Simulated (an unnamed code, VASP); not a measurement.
# How long does HSE06 take for Cu8Br5Cl3?

The system is an interface cell of composition Cu8Br5Cl3. A run at the HSE06 level (16 atoms, 4×3×1 k mesh) took 12 s in the unnamed code, on one NVIDIA GB300 GPU and 8 threads of an Arm Neoverse V2.

Cell: 16 atoms, edges of 3.740, 5.290 and 16.089 Å, angles of 90°. Single points with forces, populations and analysis of states, computed with the unnamed code. Settings: a 4×3×1 k mesh; no spin polarisation. Each one ran with one NVIDIA GB300 GPU and 8 threads of an Arm Neoverse V2.

| Method | Basis | Gap (eV) | Largest force (eV/Å) | Wall time |
| --- | --- | --- | --- | --- |
| r²SCAN | PAW, 500 eV | 1.06 | 0.059 | 3.0 s |
| HSE06 | PAW, 420 eV | 2.34 | 0.057 | 12 s |

No ratio is drawn from the two times, since the runs differ in settings.

The cell is the same as above. Single points with forces and stress, computed with VASP 6.6.1. Settings: no spin polarisation.

| Method | Basis | k mesh | Gap (eV) | Largest force (eV/Å) | Hardware |
| --- | --- | --- | --- | --- | --- |
| PBEsol | PAW (Br, Cl, Cu), 520 eV | 6×4×2 | 0.54 | 0.020 | 1 MPI rank, AMD EPYC (Zen 5) |
| r²SCAN | PAW (Br, Cl, Cu), 580 eV | 4×3×1 | 1.05 | 0.060 | 1 MPI rank, AMD EPYC 7R13 (Zen 3) |

The HSE06 run was launched with `dft run in.yaml --threads 8 --pin off --max-ram 118750MiB --runs-dir r --events-out ev --progress --plain --backend cuda --devices 0,`.

Each time is the wall time of a single run on a shared host, where other jobs can slow it. Other jobs may have used the GPU too. The unnamed code was a development build of December 2026, and later builds may differ in speed. Gaps lie between the cell's highest filled and lowest empty level on the k mesh. Results belong to these settings; their convergence is not shown here.
